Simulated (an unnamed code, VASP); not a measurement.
How long does HSE06 take for PdS2?

The system is a crystal of composition PdS2. A run at the HSE06 level (3 atoms, 4×4×4 k mesh) finished in 22 min in VASP, with 1 MPI rank on an Intel Xeon Platinum 8375C (Ice Lake).

Cell: 3 atoms, space group R-3m, edges of 5.866 Å, angles of 34.8°, 19.52 Å³ per atom. Single points with forces and stress, computed with VASP 6.6.1. Settings: no spin polarisation.

Method  Basis                k mesh  Gap (eV)  Pressure (GPa)  Largest force (eV/Å)  Wall time  Hardware
PBE     PAW (Pd, S), 520 eV  6×6×6   0.64      2.7             0.003                 1.7 min    1 MPI rank, AMD EPYC 7R13 (Zen 3)
r²SCAN  PAW (Pd, S), 520 eV  6×6×6   0.76      1.0             0.048                 9.4 min    1 MPI rank, Intel Xeon Platinum 8375C (Ice Lake)
HSE06   PAW (Pd, S), 400 eV  4×4×4   0.78      −1.4            0.378                 22 min     1 MPI rank, Intel Xeon Platinum 8375C (Ice Lake)

No ratio to PBE is drawn for r²SCAN or HSE06, since the runs differ in hardware and settings. From PBE to r²SCAN the gap goes from 0.64 to 0.76 eV. The times of r²SCAN and HSE06 include a first step with PBE, which took 1.8 min and 17 s.

Starting cell: 3 atoms, space group R-3m, edges of 3.294, 3.294 and 6.340 Å, angles of 105.1°, 105.1° and 60°, 18.94 Å³ per atom. Relaxation of the atoms, computed with the unnamed code. Further output: DOS, Bader charges, populations and fields on a grid. Settings: plane waves to 500 eV with PAW; an 8×8×8 k mesh; no spin polarisation; started from an earlier run; r²SCAN. Result: gap 0.35 eV.

Each step of the HSE06 run was launched with:
    mpirun -np 1 vasp_std > vasp.out

Each time is the wall time of a single run on a shared host, where other jobs can slow it. The unnamed code was a development build of December 2026. Gaps are read on the k mesh, which can miss the band edges. Results belong to these settings; their convergence is not shown here.
